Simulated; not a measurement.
Timings for ZnBSi2H7: r²SCAN, CCSD(T) and more

ZnBSi2H7 has 11 atoms, and is taken here as neutral and with spin multiplicity 1. A run at the CCSD(T)/def2-SVP level (116 basis functions) took 19 s, on 2 threads of an Arm Neoverse V1.

Neighbour distances: Zn–B 2.07 Å, B–Si 2.02 Å, Si–H 1.49 to 1.50 Å, B–H 1.20 Å. Single points, run with an electronic-structure code. Each run used 2 threads of an Arm Neoverse V1.

Method   Basis                       Energy (hartree)  Correlation energy (hartree)  HOMO–LUMO gap (eV)  Dipole (D)  Wall time  Notes
PBE0     def2-TZVPD (237 functions)  −2386.88893       –                             4.42                3.66        15 s       also forces
MP2      def2-TZVPP (277 functions)  −2385.61957       −1.22230                      –                   –           13 s       16 frozen orbitals
CCSD(T)  def2-SVP (116 functions)    −2384.66613       −0.74319                      –                   –           19 s       16 frozen orbitals

No ratio to PBE0/def2-TZVPD is drawn for MP2/def2-TZVPP or CCSD(T)/def2-SVP, since the runs differ in settings.

Another geometry was used too. Neighbour distances: Zn–B 2.09 Å, B–Si 1.97 Å, Si–H 1.47 to 1.48 Å, B–H 1.19 Å. Single point, run with an electronic-structure code. Settings: def2-SVP (116 functions); no search from other starts. r²SCAN-D4 took 2.9 s on 2 threads of an Arm Neoverse V1. Result: energy −2386.84641 hartree.

The CCSD(T)/def2-SVP run was launched with:
    dft run input.yaml --threads 2 --pin off --max-ram 4350MiB --events-out events.jsonl --progress --plain --runs-dir runs

Each time is the wall time of a single run on a shared host, where other jobs can slow it. The program was a development build of December 2026, and later builds may differ in speed. Unless noted, its times include a search for a lower state from other starts. Results belong to these settings; their convergence is not shown here.
